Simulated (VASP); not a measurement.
# What PBE and r²SCAN cost for PbP

The system is a crystal of composition PbP. A run at the r²SCAN level (2 atoms, 10×10×10 k mesh) took 3.2 min in VASP, with 1 MPI rank on an AMD EPYC 7R13 (Zen 3).

Cell: 2 atoms, space group Fm-3m, edges of 4.109 Å, angles of 60°, 24.52 Å³ per atom. Single point with fields on a grid, run with VASP 6.6.1. Settings: plane waves to 500 eV with PAW (P, Pb_d); a 12×12×12 k mesh; no spin polarisation. PBE took 45 s with 1 MPI rank on an Intel Xeon Platinum 8375C (Ice Lake). Result: no gap, pressure 0.0 GPa.

Another cell: 2 atoms, space group Fm-3m, edges of 4.193 Å, angles of 60°, 26.07 Å³ per atom. Single point, computed with VASP 6.6.1. Settings: plane waves to 550 eV with PAW (P, Pb_d); a 10×10×10 k mesh; no spin polarisation. r²SCAN took 3.2 min with 1 MPI rank on an AMD EPYC 7R13 (Zen 3). Result: no gap, pressure −4.3 GPa.

The time of r²SCAN includes a first step with PBE, which took 57 s.

Each step of the r²SCAN run was launched with `mpirun -np 1 vasp_std > vasp.out`.

Times are wall-clock times, each measured once on a shared host, where other jobs can slow it. The results hold for the settings shown, and need not be converged.
